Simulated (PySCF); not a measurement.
# Timings for C6H7N3O: PBE0 and B3LYP

C6H7N3O (SMILES C=Cn1cc(C(C)=O)nn1) has 17 atoms, and is taken here as neutral and with spin multiplicity 1. An NMR calculation at the B3LYP/pcSseg-1 level (205 basis functions) finished in 51 s in PySCF, on 1 thread of an Arm Neoverse N1. Every run below took under a minute.

Neighbour distances include: N–N 1.28 to 1.35 Å, C–O 1.21 Å, C–N 1.35 to 1.41 Å, C–C 1.33 to 1.50 Å. NMR calculations, computed with PySCF 2.14.0 (with in-house routines). Settings: pcSseg-1 (205 functions); density fitting. Each run used 1 thread of an Arm Neoverse N1.
- B3LYP: 51 s; mean C shielding 52.9 ppm, mean H shielding 26.40 ppm, HOMO–LUMO gap 5.37 eV
- PBE0 (continuum solvent, benzene): 52 s; mean C shielding 57.7 ppm, mean H shielding 26.08 ppm, HOMO–LUMO gap 6.00 eV

No cost ratio is given, since the runs differ in settings.

Each time is the wall time of a single run on a host shared with other jobs, which makes it rough. The results hold for the settings shown, and need not be converged.
